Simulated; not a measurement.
# How long does PBE0 take for C48H38?

C48H38 (SMILES [H]C=Cc1ccc(C=Cc2ccc(C=Cc3ccc(C=Cc4ccc(C=Cc5ccc(C=Cc6ccccc6)cc5)cc4)cc3)cc2)cc1) has 86 atoms, and is taken here as neutral and with spin multiplicity 3, which need not be its ground state. A run at the PBE0-D4/def2-SVP level (862 basis functions) took 23 s, on one NVIDIA H100 GPU and 4 threads of an AMD EPYC 7R13 (Zen 3). Every run below took under a minute.

Neighbour distances: C–C 1.35 to 1.47 Å, C–H 1.10 Å. Single points, run with an electronic-structure code. Settings: def2-SVP (862 functions); unrestricted; no search from other starts; density fitting. Each run used one NVIDIA H100 GPU and 4 threads of an AMD EPYC 7R13 (Zen 3).

| Method | Energy (hartree) | Wall time | Notes |
| --- | --- | --- | --- |
| PBE-D4 | −1848.32151 | 13 s | started from an earlier run |
| PBE0-D4 | −1848.46902 | 23 s |  |

No ratio is drawn from the two times, since the runs differ in settings.

The PBE0-D4 run was launched with `dft run in.yaml --threads 4 --pin off --events-out ev --progress --plain --max-ram 66560MiB --backend cuda --devices 0, --max-vram 37GiB`.

Each time is the wall time of a single run on a shared host, where other jobs can slow it. Other jobs may have used the GPU too. The times of the program are those of a development build of December 2026. The results hold for the settings shown, and need not be converged.
